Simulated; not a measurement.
Timings for CH7NO2Si: LDA, CCSD(T) and more

CH7NO2Si (SMILES C[Si](N)(O)O) has 12 atoms, and is taken here as neutral and with spin multiplicity 1. A run at the CCSD(T)/def2-SVP level (109 basis functions) needed 12 s, on 2 threads of an Arm Neoverse V1. Every run below took under five minutes.

Neighbour distances include: Si–O 1.67 Å, Si–N 1.73 Å, Si–C 1.87 Å, O–H 0.97 Å. Single points, run with an electronic-structure code. Each one ran with 2 threads of an Arm Neoverse V1.

Method   Basis                       Energy (hartree)  Correlation energy (hartree)  HOMO–LUMO gap (eV)  Dipole (D)  Wall time  Notes
PBE0     def2-TZVPD (260 functions)  −536.89299        –                             7.45                1.68        10 s       also forces
MP2      def2-TZVPP (264 functions)  −536.33543        −0.99751                      –                   –           6.9 s      9 frozen orbitals
CCSD(T)  def2-SVP (109 functions)    −535.76080        −0.84596                      –                   –           12 s       9 frozen orbitals

No ratio to PBE0/def2-TZVPD is drawn for MP2/def2-TZVPP or CCSD(T)/def2-SVP, since the runs differ in settings.

Neighbour distances at the start include: Si–O 1.68 Å, Si–N 1.82 Å, Si–C 1.87 Å, O–H 1.01 Å. Geometry optimisations, run with an electronic-structure code. Settings: STO-3G (36 functions).

Method      Energy (hartree)  Dipole (D)  Wall time  Hardware
LDA         −527.24466        1.64        39 s       1 thread, Arm Neoverse V2
r²SCANh-D4  −530.28500        1.31        41 s       1 thread, Intel Xeon 6975P-C (Granite Rapids)

No cost ratio is given, since the runs differ in hardware.

Neighbour distances at the start include: Si–O 1.68 Å, Si–N 1.82 Å, Si–C 1.87 Å, O–H 1.01 Å. Geometry optimisation, computed with an electronic-structure code. Settings: STO-3G (36 functions). r²SCAN took 1.7 min on 1 thread of an Arm Neoverse V2. Result: energy −530.28648 hartree, dipole 1.56 D.

The CCSD(T)/def2-SVP run was launched with:
    dft run input.yaml --threads 2 --pin off --max-ram 4350MiB --events-out events.jsonl --progress --plain --runs-dir runs

Times are wall-clock times, each measured once on a host shared with other jobs, which makes it rough. The program was a development build of December 2026, and later builds may differ in speed. Unless noted, its times include a search for a lower state from other starts. The results hold for the settings shown, and need not be converged.
